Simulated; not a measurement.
# Rb3Fe at 2 levels of theory: results, times and hardware

The system is a crystal of composition Rb3Fe. A run at the r²SCAN level (4 atoms, 4×4×4 k mesh) finished in 14 s, on 1 thread of an Intel Xeon 6975P-C (Granite Rapids). Every run below took under five minutes.

Cell: 4 atoms, space group Pm-3m, edges of 5.078 Å, angles of 90°, 32.74 Å³ per atom. Single points with forces, stress and populations, computed with an electronic-structure code. Settings: a 4×4×4 k mesh; spin-polarised.

| Method | Basis | Gap (eV) | Pressure (GPa) | Net moment (μB) | Wall time | Hardware |
| --- | --- | --- | --- | --- | --- | --- |
| PBE | PAW, 420 eV | none | 7.2 | 2.77 | 7.7 s | 1 thread, Arm Neoverse V2 |
| r²SCAN | PAW, 500 eV | none | 7.4 | 2.97 | 14 s | 1 thread, Intel Xeon 6975P-C (Granite Rapids) |

No ratio is drawn from the two times, since the runs differ in hardware and settings.

The starting cell is the same as above. Relaxation of cell and atoms, computed with an electronic-structure code. Further output: populations. Settings: plane waves to 500 eV with PAW; a 4×4×4 k mesh; spin-polarised. r²SCAN took 62 s on 1 thread of an Intel Xeon 6975P-C (Granite Rapids). Result: relaxed volume 54.11 Å³/atom, no gap, net moment 2.87 μB.

The r²SCAN (single point) run was launched with `dft run input.yaml --threads 1 --pin off --max-ram 2560MiB --backend cpu --events-out ev --progress --plain --runs-dir out`.

Times are wall-clock times, each measured once on a host shared with other jobs, which makes it rough. The times of the program are those of a development build of December 2026. Some runs may not have reached the lowest state. Results belong to these settings; their convergence is not shown here.
